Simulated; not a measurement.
# The cost of calculations on Pt2Si

The system is a crystal of composition Pt2Si. A relaxation of cell and atoms at the r²SCAN level (3 atoms, 16×16×16 k mesh) needed 3.0 min, on 1 thread of an Arm Neoverse V2.

Starting cell: 3 atoms, space group I4/mmm, edges of 4.105 Å, angles of 121.9°, 121.9° and 86.7°, 15.80 Å³ per atom. Relaxations of cell and atoms, run with an electronic-structure code. Settings: a 16×16×16 k mesh; no spin polarisation.
- PBE (plane waves to 420 eV with PAW): 77 s on 1 thread of an Arm Neoverse V1; relaxed volume 15.81 Å³/atom, no gap
- r²SCAN (plane waves to 500 eV with PAW): 3.0 min on 1 thread of an Arm Neoverse V2; relaxed volume 15.45 Å³/atom, no gap

No cost ratio is given, since the runs differ in hardware and settings.

The r²SCAN run was launched with `dft run input.yaml --threads 1 --pin off --max-ram 2560MiB --backend cpu --events-out ev --progress --plain --runs-dir out`.

Each time is the wall time of a single run on a shared host, where other jobs can slow it. The times of the program are those of a development build of December 2026. Results belong to these settings; their convergence is not shown here.
